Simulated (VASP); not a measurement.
# The cost of calculations on AlAs5

The system is a crystal of composition AlAs5. A run at the r²SCAN level (12 atoms, 12×12×2 k mesh) needed 26 min in VASP, with 1 MPI rank on an Intel Xeon (Emerald Rapids).

Cell: 12 atoms, space group P-3m1, edges of 3.873, 3.873 and 22.139 Å, angles of 90°, 90° and 120°, 23.97 Å³ per atom. Single points with forces and stress, computed with VASP 6.6.1. Settings: a 12×12×2 k mesh; no spin polarisation.

| Method | Basis | Gap (eV) | Pressure (GPa) | Largest force (eV/Å) | Wall time | Hardware | Notes |
| --- | --- | --- | --- | --- | --- | --- | --- |
| PBE | PAW (Al, As), 500 eV | none | 0.2 | 0.052 | 6.7 min | 1 MPI rank, AMD EPYC (Zen 5) |  |
| r²SCAN | PAW (Al, As), 550 eV | none | −1.7 | 0.361 | 26 min | 1 MPI rank, Intel Xeon (Emerald Rapids) | also fields on a grid |

No cost ratio is given, since the runs differ in hardware and settings. The time of r²SCAN includes a first step with PBE, which took 7.1 min.

Each step of the r²SCAN run was launched with `mpirun -np 1 vasp_std > vasp.out`.

Each time is the wall time of a single run on a host shared with other jobs, which makes it rough. The results hold for the settings shown, and need not be converged.
